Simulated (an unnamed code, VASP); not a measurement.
# How long does r²SCAN take for CCl2F2?

The system is a crystal of composition CCl2F2. A relaxation of cell and atoms at the r²SCAN+rVV10 level (5 atoms, 12×12×2 k mesh) finished in 56 s in the unnamed code, on 2 threads of an Arm Neoverse V2.

Starting cell: 5 atoms, space group P-3m1, edges of 2.771, 2.771 and 13.483 Å, angles of 90°, 90° and 120°, 17.93 Å³ per atom. Relaxation of cell and atoms, run with the unnamed code. Settings: plane waves to 500 eV with PAW; a 12×12×2 k mesh; no spin polarisation. r²SCAN+rVV10 took 56 s on 2 threads of an Arm Neoverse V2. Result: relaxed volume 16.21 Å³/atom, no gap.

The cell is the same as at the start above. Single point with forces and stress, computed with VASP 6.6.1. Settings: plane waves to 600 eV with PAW (C, Cl, F); a 6×6×4 k mesh; no spin polarisation; PBEsol. Result: no gap, pressure −0.1 GPa, largest force 0.014 eV/Å.

The r²SCAN+rVV10 run was launched with `dft run input.yaml --threads 2 --pin off --max-ram 2211MiB --backend cpu --events-out ev --progress --plain --runs-dir out`.

Times are wall-clock times, each measured once on a host shared with other jobs, which makes it rough. The unnamed code was a development build of December 2026, and later builds may differ in speed. The results hold for the settings shown, and need not be converged.
